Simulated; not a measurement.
# Timings for C2H4BClO: PBE and PBE0

C2H4BClO (SMILES ClB1CCO1) has 9 atoms, and is taken here as neutral and with spin multiplicity 1. A geometry optimisation at the PBE0-D4/def2-SVP level (94 basis functions) needed 28 s, on 2 threads of an Arm Neoverse V1. Every run below took under a minute.

Neighbour distances at the start include: B–Cl 1.80 Å, C–O 1.44 Å, B–O 1.51 Å, C–C 1.43 Å. Geometry optimisations, computed with an electronic-structure code. Settings: def2-SVP (94 functions). Each one ran with 2 threads of an Arm Neoverse V1.
- PBE-D4: 15 s; energy −638.27814 hartree, dipole 2.35 D
- PBE0-D4 (unrestricted): 28 s; energy −638.33349 hartree, dipole 2.47 D

No ratio is drawn from the two times, since the runs differ in settings.

The PBE0-D4 run was launched with `dft run input.yaml --threads 2 --pin off --max-ram 3072MiB --backend cpu --events-out ev --progress --plain --runs-dir out`.

Each time is the wall time of a single run on a host shared with other jobs, which makes it rough. The times of the program are those of a development build of December 2026. Unless noted, its times include a search for a lower state from other starts. Results belong to these settings; their convergence is not shown here.
